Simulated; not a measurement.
# What r²SCAN and CCSD(T) cost for C7H4ClN

C7H4ClN (SMILES C#Cc1cccc(Cl)n1) has 13 atoms, and is taken here as neutral and with spin multiplicity 1. A run at the CCSD(T)/def2-SVP level (150 basis functions) took 49 s, on 2 threads of an Intel Xeon Platinum 8375C (Ice Lake).

Neighbour distances: C–Cl 1.75 Å, C–N 1.31 to 1.35 Å, C–C 1.21 to 1.44 Å, C–H 1.07 to 1.09 Å. Single points, run with an electronic-structure code. Each one ran with 2 threads of an Intel Xeon Platinum 8375C (Ice Lake).
- MP2 (def2-TZVPP, 346 functions; 13 frozen orbitals): 22 s; energy −782.86652 hartree, correlation energy −1.45774 hartree
- CCSD(T) (def2-SVP, 150 functions; 13 frozen orbitals): 49 s; energy −782.17031 hartree, correlation energy −1.27783 hartree

No ratio is drawn from the two times, since the runs differ in settings.

Another geometry was used too. Neighbour distances: C–Cl 1.72 Å, C–N 1.31 to 1.33 Å, C–C 1.20 to 1.42 Å, C–H 1.05 to 1.08 Å. Single point, computed with an electronic-structure code. Settings: def2-SVP (150 functions); no search from other starts. r²SCAN-D4 took 2.7 s on 2 threads of an Intel Xeon Platinum 8375C (Ice Lake). Result: energy −783.43218 hartree, HOMO–LUMO gap 4.10 eV.

The CCSD(T)/def2-SVP run was launched with `dft run input.yaml --threads 2 --pin off --max-ram 5220MiB --events-out events.jsonl --progress --plain --runs-dir runs`.

Times are wall-clock times, each measured once on a host shared with other jobs, which makes it rough. The times of the program are those of a development build of December 2026. Unless noted, its times include a search for a lower state from other starts. Results belong to these settings; their convergence is not shown here.
